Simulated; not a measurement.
# C2H9PSi2 at 3 levels of theory: results, times and hardware

C2H9PSi2 (SMILES C=C[SiH2]P[SiH3]) has 14 atoms, and is taken here as neutral and with spin multiplicity 1. A run at the CCSD(T)/def2-SVP level (127 basis functions) took 28 s, on 2 threads of an Arm Neoverse N1. Every run below took under a minute.

Neighbour distances include: Si–P 2.28 Å, Si–C 1.87 Å, C–C 1.34 Å, P–H 1.43 Å. Single points, run with an electronic-structure code. Each run used 2 threads of an Arm Neoverse N1.

| Method | Basis | Energy (hartree) | Correlation energy (hartree) | Wall time | Notes |
| --- | --- | --- | --- | --- | --- |
| MP2 | def2-TZVPP (314 functions) | −1000.36420 | −0.73573 | 23 s | 17 frozen orbitals |
| CCSD(T) | def2-SVP (127 functions) | −999.91178 | −0.69371 | 28 s | 17 frozen orbitals |

No cost ratio is given, since the runs differ in settings.

Another geometry was used too. Neighbour distances include: Si–P 2.23 to 2.24 Å, Si–C 1.88 Å, C–C 1.32 Å, P–H 1.38 Å. Single point, computed with an electronic-structure code. Settings: def2-SVP (127 functions); no search from other starts. r²SCAN-D4 took 4.5 s on 2 threads of an Arm Neoverse N1. Result: energy −1001.46540 hartree.

The CCSD(T)/def2-SVP run was launched with `dft run input.yaml --threads 2 --pin off --max-ram 4350MiB --events-out events.jsonl --progress --plain --runs-dir runs`.

Times are wall-clock times, each measured once on a shared host, where other jobs can slow it. The program was a development build of December 2026, and later builds may differ in speed. Unless noted, its times include a search for a lower state from other starts. The results hold for the settings shown, and need not be converged.
